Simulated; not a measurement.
# CH8SSi2: results and run times by method

CH8SSi2 (SMILES C[SiH2][SiH2]S) has 12 atoms, and is taken here as neutral and with spin multiplicity 1. A run at the CCSD(T)/def2-TZVPP level (269 basis functions) took 2.1 min, on 4 threads of an Arm Neoverse V1.

Neighbour distances include: Si–S 2.15 Å, Si–Si 2.34 Å, Si–C 1.87 Å, S–H 1.34 Å. Single points, run with an electronic-structure code. Hardware for each run: 4 threads of an Arm Neoverse V1.

| Method | Basis | Energy (hartree) | Correlation energy (hartree) | HOMO–LUMO gap (eV) | Dipole (D) | Wall time | Notes |
| --- | --- | --- | --- | --- | --- | --- | --- |
| LDA | def2-TZVPP (269 functions) | −1016.05152 | – | 4.84 | – | 1.6 s |  |
| BLYP-D4 | def2-TZVPP (269 functions) | −1020.14969 | – | 4.97 | – | 2.4 s |  |
| B97M-V | def2-TZVPP (269 functions) | −1019.93082 | – | 5.50 | – | 11 s |  |
| r²SCAN-D4 | def2-TZVPP (269 functions) | −1020.07092 | – | 5.50 | 1.27 | 6.0 s | also forces |
| BHLYP-D4 | def2-TZVPP (269 functions) | −1020.15996 | – | 8.90 | – | 3.8 s |  |
| HSE06-D4 | def2-TZVPP (269 functions) | −1019.72435 | – | 6.18 | – | 4.1 s |  |
| PBE0-D4 | def2-TZVPP (269 functions) | −1019.74877 | – | 6.95 | – | 3.7 s |  |
| B2PLYP | def2-TZVPP (269 functions) | −1019.75969 | – | – | – | 6.0 s | 16 frozen orbitals |
| MP2 | def2-QZVPP (507 functions) | −1018.69543 | −0.65747 | – | – | 24 s | 16 frozen orbitals |
| RPA@PBE | def2-TZVPP (269 functions) | −1019.07444 | −1.12407 | – | – | 5.5 s | 16 frozen orbitals |
| CCSD(T) | def2-TZVPP (269 functions) | −1018.71541 | −0.70855 | – | – | 2.1 min | 16 frozen orbitals |

On like hardware and at like settings, B2PLYP/def2-TZVPP took about 3.9 times as long as LDA/def2-TZVPP, RPA@PBE/def2-TZVPP about 3.6 times and CCSD(T)/def2-TZVPP about 82 times. No ratio to LDA/def2-TZVPP is drawn for r²SCAN-D4/def2-TZVPP or MP2/def2-QZVPP, since the runs differ in settings.

The CCSD(T)/def2-TZVPP run was launched with `dft run in.yaml --threads 4 --pin off --events-out ev --progress --plain --max-ram 10444MiB`.

Each time is the wall time of a single run on a shared host, where other jobs can slow it. The times of the program are those of a development build of December 2026. Unless noted, its times include a search for a lower state from other starts. The results hold for the settings shown, and need not be converged.
